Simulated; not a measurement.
# How long does r²SCAN take for PrSn3?

The system is a crystal of composition PrSn3. A run at the r²SCAN level (4 atoms, 6×6×6 k mesh) finished in 7.9 min, on 4 threads of an Intel Xeon at 2.5 GHz (Skylake/Cascade Lake). Every run below took under ten minutes.

Cell: 4 atoms, space group Pm-3m, edges of 4.716 Å, angles of 90°, 26.22 Å³ per atom. Single points with forces, stress and bands on a path, run with an electronic-structure code. Settings: all-electron LAPW; a 6×6×6 k mesh; spin-polarised. Each run used 4 threads of an Intel Xeon at 2.5 GHz (Skylake/Cascade Lake).

| Method | Gap (eV) | Pressure (GPa) | Net moment (μB) | Wall time |
| --- | --- | --- | --- | --- |
| LDA | none | −4.4 | 2.22 | 92 s |
| PBEsol | none | −2.3 | 2.18 | 4.4 min |
| r²SCAN | none | 1.5 | 2.44 | 7.9 min |

No ratio to LDA is drawn for r²SCAN, because of possibly different states.

The r²SCAN run was launched with `dft run input.yaml --threads 4 --pin off --max-ram 12288MiB --backend cpu --events-out ev --progress --plain --runs-dir out`.

Each time is the wall time of a single run on a shared host, where other jobs can slow it. The times of the program are those of a development build of December 2026. With spin, its times can include a search for a lower state. Some runs may not have reached the lowest state. Results belong to these settings; their convergence is not shown here.
